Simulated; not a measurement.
# C7H16O: results and run times by method

C7H16O (SMILES CC(C)C(C)(C)CO) has 24 atoms, and is taken here as neutral and with spin multiplicity 1. A run at the PBE0-D4/def2-TZVP level (344 basis functions) finished in 7.8 s, on 4 threads of an Intel Xeon Platinum 8259CL (Cascade Lake).

Neighbour distances: C–O 1.41 Å, C–C 1.53 to 1.55 Å, O–H 0.96 Å, C–H 1.09 to 1.10 Å. Single points, computed with an electronic-structure code. Hardware for each run: 4 threads of an Intel Xeon Platinum 8259CL (Cascade Lake).

| Method | Basis | Energy (hartree) | Wall time | Notes |
| --- | --- | --- | --- | --- |
| r²SCAN-D4 | def2-SVP (192 functions) | −351.12989 | 3.6 s | no search from other starts |
| HF | STO-3G (56 functions) | −345.01947 | 0.69 s |  |

No ratio is drawn from the two times, since the runs differ in settings.

Another geometry was used too. Neighbour distances: C–O 1.41 Å, C–C 1.54 to 1.57 Å, O–H 0.97 Å, C–H 1.10 to 1.11 Å. Single point, run with an electronic-structure code. Settings: def2-TZVP (344 functions). PBE0-D4 took 7.8 s on 4 threads of an Intel Xeon Platinum 8259CL (Cascade Lake). Result: energy −351.32541 hartree.

The PBE0-D4/def2-TZVP run was launched with `dft run input.yaml --threads 4 --pin off --max-ram 8700MiB --events-out events.jsonl --progress --plain --runs-dir runs`.

Each time is the wall time of a single run on a shared host, where other jobs can slow it. The program was a development build of December 2026, and later builds may differ in speed. Unless noted, its times include a search for a lower state from other starts. Results belong to these settings; their convergence is not shown here.
